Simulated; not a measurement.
Au3H5 at 3 levels of theory: results, times and hardware

Au3H5 has 8 atoms, and is taken here with a charge of −1 and with spin multiplicity 2. A run at the PBE0-D4/def2-TZVPD level (174 basis functions) finished in 5.5 s, on 4 threads of an Arm Neoverse V2, building on an earlier run. Every run below took under ten seconds.

Neighbour distances: Au–Au 2.67 to 2.96 Å, Au–H 1.55 to 1.77 Å. Single points, computed with an electronic-structure code. Settings: def2-TZVPD (174 functions); unrestricted; no search from other starts; core potential; started from an earlier run. Each run used 4 threads of an Arm Neoverse V2.

Method     Energy (hartree)  Wall time
PBE-D4     −410.40980        3.2 s
r²SCAN-D4  −410.46906        8.0 s
PBE0-D4    −410.25898        5.5 s

No ratio to PBE-D4 is drawn for r²SCAN-D4 or PBE0-D4, because of a start from an earlier run. The highest filled level lies above zero in at least one run, where the extra charge is then held only by the finite basis.

The PBE0-D4 run was launched with:
    dft run in.yaml --threads 4 --pin off --events-out ev --progress --plain --max-ram 3916MiB

Times are wall-clock times, each measured once on a host shared with other jobs, which makes it rough. The program was a development build of December 2026, and later builds may differ in speed. The results hold for the settings shown, and need not be converged.
